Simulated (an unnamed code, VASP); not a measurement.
# How long does HSE06 take for Si63Bi?

The system is a supercell of composition Si63Bi with a charge of −1 per cell. A run at the HSE06 level (64 atoms, 1×1×1 shifted k mesh) took 12 s in the unnamed code, on one NVIDIA GB200 GPU and 8 threads of an Arm Neoverse V2.

Cell: 64 atoms, edges of 10.866 Å, angles of 90°, 20.04 Å³ per atom. Single points with forces, populations and analysis of states, run with the unnamed code. Settings: a 1×1×1 shifted k mesh; no spin polarisation; symmetry off. Hardware for each run: one NVIDIA GB200 GPU and 8 threads of an Arm Neoverse V2.

| Method | Basis | Gap (eV) | Largest force (eV/Å) | Wall time |
| --- | --- | --- | --- | --- |
| r²SCAN | PAW, 500 eV | 0.24 | 0.079 | 3.1 s |
| HSE06 | PAW, 420 eV | – | 0.126 | 12 s |

No ratio is drawn from the two times, since the runs differ in settings. At one k point in this cell, the results of HSE06 may be off.

The cell is the same as above. Single point with forces and stress, run with VASP 6.6.1. Settings: plane waves to 400 eV with PAW (Bi_d, Si); a 1×1×1 shifted k mesh; no spin polarisation; symmetry off; PBEsol. Result: largest force 0.264 eV/Å.

The HSE06 run was launched with `dft run in.yaml --threads 8 --pin off --max-ram 118750MiB --runs-dir r --events-out ev --progress --plain --backend cuda --devices 0, --max-vram 170GiB`.

Times are wall-clock times, each measured once on a host shared with other jobs, which makes it rough. Other jobs may have used the GPU too. The times of the unnamed code are those of a development build of December 2026. Gaps lie between the cell's highest filled and lowest empty level on the k mesh. Results belong to these settings; their convergence is not shown here.
